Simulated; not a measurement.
# The cost of calculations on CH9BOSi2

CH9BOSi2 (SMILES COB[SiH2][SiH3]) has 14 atoms, and is taken here as neutral and with spin multiplicity 1. A run at the CCSD(T)/def2-TZVPP level (303 basis functions) needed 16 min, on 4 threads of an Arm Neoverse V2.

Neighbour distances include: Si–Si 2.34 Å, B–Si 2.02 Å, C–O 1.42 Å, B–O 1.34 Å. Single points, computed with an electronic-structure code. Each one ran with 4 threads of an Arm Neoverse V2.

| Method | Basis | Energy (hartree) | Correlation energy (hartree) | HOMO–LUMO gap (eV) | Dipole (D) | Wall time | Notes |
| --- | --- | --- | --- | --- | --- | --- | --- |
| PBE-D4 | def2-TZVPP (303 functions) | −722.18072 | – | 4.32 | 2.38 | 3.0 s | also forces |
| r²SCAN-D4 | def2-TZVPP (303 functions) | −722.52790 | – | 4.81 | 2.36 | 6.0 s | also forces |
| B3LYP-D4 | def2-TZVPP (303 functions) | −722.73842 | – | 6.01 | 2.38 | 6.5 s | also forces |
| PBE0-D4 | def2-TZVPP (303 functions) | −722.25580 | – | 6.39 | – | 4.1 s |  |
| ωB97X-V | def2-TZVPP (303 functions) | −722.53098 | – | 10.76 | – | 11 s |  |
| B2PLYP | def2-TZVPP (303 functions) | −722.30038 | – | – | – | 8.0 s | 13 frozen orbitals |
| MP2 | def2-QZVPP (581 functions) | −721.45685 | −0.81897 | – | – | 33 s | 13 frozen orbitals |
| CCSD(T) | def2-TZVPP (303 functions) | −721.47798 | −0.86474 | – | – | 16 min | 13 frozen orbitals |

At the same numerical settings on the same kind of machine, r²SCAN-D4/def2-TZVPP took about 2.0 times as long as PBE-D4/def2-TZVPP, and B3LYP-D4/def2-TZVPP about 2.2 times. No ratio to PBE-D4/def2-TZVPP is drawn for the other higher levels, since the runs differ in settings.

The CCSD(T)/def2-TZVPP run was launched with `dft run in.yaml --threads 4 --pin off --events-out ev --progress --plain --max-ram 10444MiB`.

Each time is the wall time of a single run on a shared host, where other jobs can slow it. The program was a development build of December 2026, and later builds may differ in speed. Unless noted, its times include a search for a lower state from other starts. The results hold for the settings shown, and need not be converged.
